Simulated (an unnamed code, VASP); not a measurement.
# Timings for Ge4Si8: PBEsol, HSE06 and more

The system is an interface cell of composition Ge4Si8. A run at the HSE06 level (12 atoms, 4×3×1 k mesh) needed 21 s in the unnamed code, on 7 threads of an Arm Neoverse V2.

Cell: 12 atoms, edges of 3.842, 5.433 and 11.778 Å, angles of 90°. Single points with forces, populations and analysis of states, run with the unnamed code. Settings: a 4×3×1 k mesh; no spin polarisation. Hardware for each run: 7 threads of an Arm Neoverse V2.
- r²SCAN (plane waves to 500 eV with PAW): 2.8 s; gap 0.40 eV, largest force 0.071 eV/Å
- HSE06 (plane waves to 420 eV with PAW): 21 s; gap 0.76 eV, largest force 0.048 eV/Å

No cost ratio is given, since the runs differ in settings.

The cell is the same as above. Single points with forces, stress and fields on a grid, run with VASP 6.6.1. Settings: no spin polarisation. Each one ran with 1 MPI rank on an AMD EPYC (Zen 5).
- PBEsol (plane waves to 410 eV with PAW (Ge_d, Si); 6×4×2 mesh): gap 0.12 eV, largest force 0.048 eV/Å
- r²SCAN (plane waves to 450 eV with PAW (Ge_d, Si); 4×3×1 mesh): gap 0.40 eV, largest force 0.046 eV/Å

r²SCAN includes a first step with PBE.

The HSE06 run was launched with `dft run in.yaml --threads 7 --pin off --max-ram 13300MiB --runs-dir r --events-out ev --progress --plain`.

Times are wall-clock times, each measured once on a host shared with other jobs, which makes it rough. The times of the unnamed code are those of a development build of December 2026. Gaps lie between the cell's highest filled and lowest empty level on the k mesh. The results hold for the settings shown, and need not be converged.
